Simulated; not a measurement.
# BSiN at 11 levels of theory: results, times and hardware

BSiN has 3 atoms, and is taken here with a charge of +1 and with spin multiplicity 4, which need not be its ground state. A run at the CCSDT(Q)/cc-pVTZ level (94 basis functions) finished in 45 s, on one NVIDIA H100 GPU and 2 threads of an AMD EPYC 7R13 (Zen 3). Every run below took under a minute.

Neighbour distances: Si–N 1.67 Å, B–N 1.27 Å. Single points, run with an electronic-structure code. Settings: unrestricted.

| Method | Basis | Energy (hartree) | Correlation energy (hartree) | Wall time | Hardware | Notes |
| --- | --- | --- | --- | --- | --- | --- |
| LDA | cc-pVTZ (94 functions) | −366.73623 | – | 14 s | 1 × NVIDIA H100 + 2 threads, AMD EPYC 7R13 (Zen 3) |  |
| PBE | cc-pVTZ (94 functions) | −368.37037 | – | 18 s | 1 × NVIDIA H100 + 2 threads, AMD EPYC 7R13 (Zen 3) |  |
| r²SCAN | cc-pVTZ (94 functions) | −368.55676 | – | 18 s | 1 × NVIDIA H100 + 2 threads, AMD EPYC 7R13 (Zen 3) |  |
| HF | cc-pVTZ (94 functions) | −367.68191 | – | 4.5 s | 1 thread, AMD EPYC 7R13 (Zen 3) |  |
| B3LYP | cc-pVTZ (94 functions) | −368.63784 | – | 13 s | 1 × NVIDIA H100 + 2 threads, AMD EPYC 7R13 (Zen 3) |  |
| PBE0 | cc-pVTZ (94 functions) | −368.39833 | – | 10 s | 1 × NVIDIA H100 + 2 threads, AMD EPYC 7R13 (Zen 3) |  |
| ωB97M-V | cc-pVTZ (94 functions) | −368.57060 | – | 11 s | 1 × NVIDIA H100 + 2 threads, AMD EPYC 7R13 (Zen 3) |  |
| B2PLYP | cc-pVTZ (94 functions) | −368.43863 | – | 12 s | 1 × NVIDIA H100 + 2 threads, AMD EPYC 7R13 (Zen 3) | 7 frozen orbitals |
| RPA@PBE | cc-pVTZ (94 functions) | −368.16233 | −0.51599 | 13 s | 1 × NVIDIA H100 + 2 threads, AMD EPYC 7R13 (Zen 3) | 7 frozen orbitals |
| CCSD(T) | cc-pVTZ (94 functions) | −367.99684 | −0.31492 | 24 s | 1 × NVIDIA H100 + 2 threads, AMD EPYC 7R13 (Zen 3) | 7 frozen orbitals |
| CCSD(T) | def2-QZVPP (184 functions) | −368.02692 | −0.33339 | 42 s | 4 threads, Arm Neoverse V1 | 7 frozen orbitals |
| CCSDT(Q) | cc-pVTZ (94 functions) | −367.99907 | −0.31715 | 45 s | 1 × NVIDIA H100 + 2 threads, AMD EPYC 7R13 (Zen 3) | 7 frozen orbitals |

No ratio to PBE/cc-pVTZ is drawn for the higher levels, because of different hardware or settings or searches for a lower state. CCSDT(Q)/cc-pVTZ lies 2.23 millihartree below CCSD(T)/cc-pVTZ.

The CCSDT(Q)/cc-pVTZ run was launched with `dft run in.yaml --threads 2 --pin off --events-out ev --progress --plain --max-ram 24576MiB --backend cuda --devices 0, --max-vram 18GiB`.

Times are wall-clock times, each measured once on a host shared with other jobs, which makes it rough. Other jobs may have used the GPU too. The program was a development build of December 2026, and later builds may differ in speed. Unless noted, its times include a search for a lower state from other starts. Results belong to these settings; their convergence is not shown here.
